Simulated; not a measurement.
# C4H6Cl2: results and run times by method

C4H6Cl2 (SMILES CC(Cl)=CCCl) has 12 atoms, and is taken here as neutral and with spin multiplicity 1. A run at the CCSD(T)/def2-SVP level (122 basis functions) finished in 21 s, on 2 threads of an Intel Xeon Platinum 8259CL (Cascade Lake).

Neighbour distances: C–Cl 1.76 to 1.83 Å, C–C 1.34 to 1.50 Å, C–H 1.09 to 1.10 Å. Single points, run with an electronic-structure code. Hardware for each run: 2 threads of an Intel Xeon Platinum 8259CL (Cascade Lake).
- MP2 (def2-TZVPP, 292 functions; 14 frozen orbitals): 13 s; energy −1075.07307 hartree, correlation energy −1.04694 hartree
- CCSD(T) (def2-SVP, 122 functions; 14 frozen orbitals): 21 s; energy −1074.44613 hartree, correlation energy −0.91002 hartree

No ratio is drawn from the two times, since the runs differ in settings.

Another geometry was used too. Neighbour distances: C–Cl 1.73 to 1.81 Å, C–C 1.33 to 1.49 Å, C–H 1.08 to 1.09 Å. Single point, computed with an electronic-structure code. Settings: def2-SVP (122 functions); no search from other starts. r²SCAN-D4 took 2.2 s on 2 threads of an Intel Xeon Platinum 8259CL (Cascade Lake). Result: energy −1075.86111 hartree.

The CCSD(T)/def2-SVP run was launched with `dft run input.yaml --threads 2 --pin off --max-ram 4350MiB --events-out events.jsonl --progress --plain --runs-dir runs`.

Each time is the wall time of a single run on a host shared with other jobs, which makes it rough. The program was a development build of December 2026, and later builds may differ in speed. Unless noted, its times include a search for a lower state from other starts. Results belong to these settings; their convergence is not shown here.
